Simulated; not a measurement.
# The cost of calculations on As2O3

The system is a crystal of composition As2O3. A relaxation of cell and atoms at the r²SCAN level (5 atoms, 6×6×4 k mesh) finished in 75 s, on 1 thread of a virtual AMD Turin (Zen 5).

Starting cell: 5 atoms, space group P-3m1, edges of 3.884, 3.884 and 6.044 Å, angles of 90°, 90° and 120°, 15.80 Å³ per atom. Relaxations of cell and atoms, run with an electronic-structure code. Settings: a 6×6×4 k mesh; no spin polarisation.
- PBE (plane waves to 420 eV with PAW): 31 s on 1 thread of an Arm Neoverse V2; relaxed volume 11.92 Å³/atom, gap 0.83 eV
- r²SCAN (plane waves to 500 eV with PAW): 75 s on 1 thread of a virtual AMD Turin (Zen 5); relaxed volume 11.60 Å³/atom, gap 0.98 eV

No cost ratio is given, since the runs differ in hardware and settings.

The r²SCAN run was launched with `dft run input.yaml --threads 1 --pin off --max-ram 3072MiB --backend cpu --events-out ev --progress --plain --runs-dir out`.

Each time is the wall time of a single run on a host shared with other jobs, which makes it rough. The program was a development build of December 2026, and later builds may differ in speed. Gaps are read on the k mesh, which can miss the band edges. Results belong to these settings; their convergence is not shown here.
